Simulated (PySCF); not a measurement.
# C3H2ClS2: results and run times by method

C3H2ClS2 (SMILES Clc1cs[cH+]s1) has 8 atoms, and is taken here with a charge of +1 and with spin multiplicity 1. An NMR calculation at the PBE0/pcSseg-1 level (133 basis functions) finished in 12 s in PySCF, on 1 thread of an Arm Neoverse V1. Every run below took under a minute.

Neighbour distances: C–Cl 1.70 Å, C–S 1.68 to 1.75 Å, C–C 1.36 Å, C–H 1.08 Å. NMR calculations, run with PySCF 2.14.0 (with in-house routines). Settings: density fitting. Each run used 1 thread of an Arm Neoverse V1.
- HCTH407 (def2-TZVPP, 247 functions): 24 s; mean C shielding 24.9 ppm, mean H shielding 22.32 ppm, HOMO–LUMO gap 3.07 eV
- PBE0 (pcSseg-1, 133 functions; also field gradients and a triplet excitation): 12 s; mean C shielding 15.5 ppm, mean H shielding 22.14 ppm, HOMO–LUMO gap 4.86 eV

No cost ratio is given, since the runs differ in settings.

Each time is the wall time of a single run on a shared host, where other jobs can slow it. The results hold for the settings shown, and need not be converged.
